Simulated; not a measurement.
What PBE and CCSD(T) cost for CH6BLiSi

CH6BLiSi has 10 atoms, and is taken here as neutral and with spin multiplicity 1. A run at the CCSD(T)/def2-TZVPP level (207 basis functions) needed 50 s, on 2 threads of an Arm Neoverse V2. Every run below took under a minute.

Neighbour distances include: Si–C 1.84 Å, B–C 1.46 Å, Li–C 2.00 Å, Li–B 2.05 Å. Single points, run with an electronic-structure code. Settings: def2-TZVPP (207 functions). Each one ran with 2 threads of an Arm Neoverse V2.

Method     Energy (hartree)  Correlation energy (hartree)  HOMO–LUMO gap (eV)  Wall time  Notes
PBE-D4     −363.32603        –                             –                   2.1 s
r²SCAN-D4  −363.52961        –                             –                   4.8 s
B3LYP-D4   −363.65835        –                             –                   2.7 s
PBE0-D4    −363.37652        –                             4.92                2.9 s
ωB97M-V    −363.52725        –                             –                   10 s
CCSD(T)    −362.97994        −0.52828                      –                   50 s       7 frozen orbitals

On like hardware and at like settings, r²SCAN-D4 took about 2.3 times as long as PBE-D4, ωB97M-V about 4.8 times and CCSD(T) about 24 times.

The CCSD(T) run was launched with:
    dft run in.yaml --threads 2 --pin off --events-out ev --progress --plain --max-ram 4352MiB

Times are wall-clock times, each measured once on a shared host, where other jobs can slow it. The times of the program are those of a development build of December 2026. Unless noted, its times include a search for a lower state from other starts. The results hold for the settings shown, and need not be converged.
